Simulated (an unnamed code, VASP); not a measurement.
# BeTeSe4: results and run times by method

The system is a crystal of composition BeTeSe4. A relaxation of cell and atoms at the r²SCAN+rVV10 level (6 atoms, 6×6×4 k mesh) finished in 2.2 min in the unnamed code, on 2 threads of an Intel Xeon 6975P-C (Granite Rapids).

Starting cell: 6 atoms, space group P4/mmm, edges of 4.506, 4.506 and 6.534 Å, angles of 90°, 22.11 Å³ per atom. Relaxation of cell and atoms, run with the unnamed code. Settings: plane waves to 500 eV with PAW; a 6×6×4 k mesh; no spin polarisation. r²SCAN+rVV10 took 2.2 min on 2 threads of an Intel Xeon 6975P-C (Granite Rapids). Result: relaxed volume 24.26 Å³/atom, no gap.

The cell is the same as at the start above. Single point with forces and stress, run with VASP 6.6.1. Settings: plane waves to 600 eV with PAW (Be, Se, Te); a 4×4×4 k mesh; no spin polarisation; PBEsol with 1 MPI rank on an AMD EPYC (Zen 5). Result: no gap, pressure 0.1 GPa, largest force 0.006 eV/Å.

The r²SCAN+rVV10 run was launched with `dft run input.yaml --threads 2 --pin off --max-ram 2211MiB --backend cpu --events-out ev --progress --plain --runs-dir out`.

Times are wall-clock times, each measured once on a shared host, where other jobs can slow it. The unnamed code was a development build of December 2026, and later builds may differ in speed. Results belong to these settings; their convergence is not shown here.
